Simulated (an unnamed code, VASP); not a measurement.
# The cost of calculations on Tl2Te

The system is a crystal of composition Tl2Te. A run at the PBE0 level (3 atoms, 3×3×3 k mesh) needed 15 min in VASP, with 1 MPI rank on an Intel Xeon 6975P-C (Granite Rapids).

Cell: 3 atoms, space group Cmmm, edges of 4.601, 4.601 and 5.136 Å, angles of 90°, 90° and 90.1°, 36.24 Å³ per atom. Single points with forces and stress, run with VASP 6.6.1. Settings: plane waves to 520 eV with PAW (Te, Tl_d); no spin polarisation. Each run used 1 MPI rank on an Intel Xeon 6975P-C (Granite Rapids).
- r²SCAN (5×5×5 mesh): 79 s; no gap, pressure 4.2 GPa, largest force 1.903 eV/Å
- PBE0 (3×3×3 mesh): 15 min; no gap, pressure 3.9 GPa, largest force 2.013 eV/Å

No ratio is drawn from the two times, since the runs differ in settings. The forces show that the atoms are well away from equilibrium. The times of r²SCAN and PBE0 include a first step with PBE, which took 20 s and 10 s. A busy host probably lengthened the runs of r²SCAN and PBE0.

The starting cell is the same as above. Relaxation of cell and atoms, computed with the unnamed code. Settings: plane waves to 420 eV with PAW; a 4×4×4 k mesh; no spin polarisation; PBE. Result: relaxed volume 38.72 Å³/atom, no gap.

Each step of the PBE0 run was launched with `mpirun -np 1 vasp_std > vasp.out`.

Each time is the wall time of a single run on a shared host, where other jobs can slow it. The unnamed code was a development build of December 2026. The 3×3×3 mesh is coarse, and a denser one would cost more. Results belong to these settings; their convergence is not shown here.
